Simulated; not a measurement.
# How long does CCSD(T) take for C11H14Hf?

C11H14Hf has 26 atoms, and is taken here as neutral and with spin multiplicity 1. A run at the CCSD(T)/def2-SVP level (256 basis functions) needed 11 s, on one NVIDIA H100 GPU and 2 threads of an AMD EPYC 7R13 (Zen 3), building on an earlier run. Every run below took under a minute.

Neighbour distances: Hf–C 2.26 to 2.56 Å, C–C 1.42 to 1.43 Å, Hf–H 1.86 Å, C–H 1.10 to 1.11 Å. Single points, run with an electronic-structure code. Settings: no search from other starts; core potential; started from an earlier run. Each one ran with one NVIDIA H100 GPU and 2 threads of an AMD EPYC 7R13 (Zen 3).

| Method | Basis | Energy (hartree) | Correlation energy (hartree) | HOMO–LUMO gap (eV) | Dipole (D) | Wall time | Notes |
| --- | --- | --- | --- | --- | --- | --- | --- |
| LDA | def2-TZVP (465 functions) | −471.73660 | – | 3.52 | – | 2.8 s | density fitting |
| PBE-D4 | def2-TZVP (465 functions) | −475.28430 | – | 3.66 | 1.96 | 2.8 s | density fitting; also forces |
| B97M-V | def2-TZVP (465 functions) | −475.85361 | – | 4.16 | – | 4.7 s | density fitting |
| r²SCAN-D4 | def2-TZVP (465 functions) | −475.59347 | – | 4.11 | – | 3.0 s | density fitting |
| PBE0-D4 | def2-TZVP (465 functions) | −475.30628 | – | 5.78 | 2.09 | 3.9 s | density fitting; also forces |
| ωB97X-V | def2-TZVP (465 functions) | −475.67737 | – | 10.09 | – | 6.0 s | density fitting |
| MP2 | def2-TZVP (465 functions) | −474.45072 | −2.10979 | – | – | 4.1 s | 11 frozen orbitals |
| RPA@PBE | def2-TZVP (465 functions) | −475.51218 | −3.28575 | – | – | 5.5 s | 11 frozen orbitals |
| CCSD(T) | def2-SVP (256 functions) | −473.76855 | −1.90421 | – | – | 11 s | 11 frozen orbitals |

No ratio to PBE-D4/def2-TZVP is drawn for the higher levels, because of different settings or a start from an earlier run.

The CCSD(T)/def2-SVP run was launched with `dft run in.yaml --threads 2 --pin off --events-out ev --progress --plain --max-ram 22528MiB --backend cuda --devices 0, --max-vram 18GiB`.

Each time is the wall time of a single run on a shared host, where other jobs can slow it. Other jobs may have used the GPU too. The times of the program are those of a development build of December 2026. The results hold for the settings shown, and need not be converged.
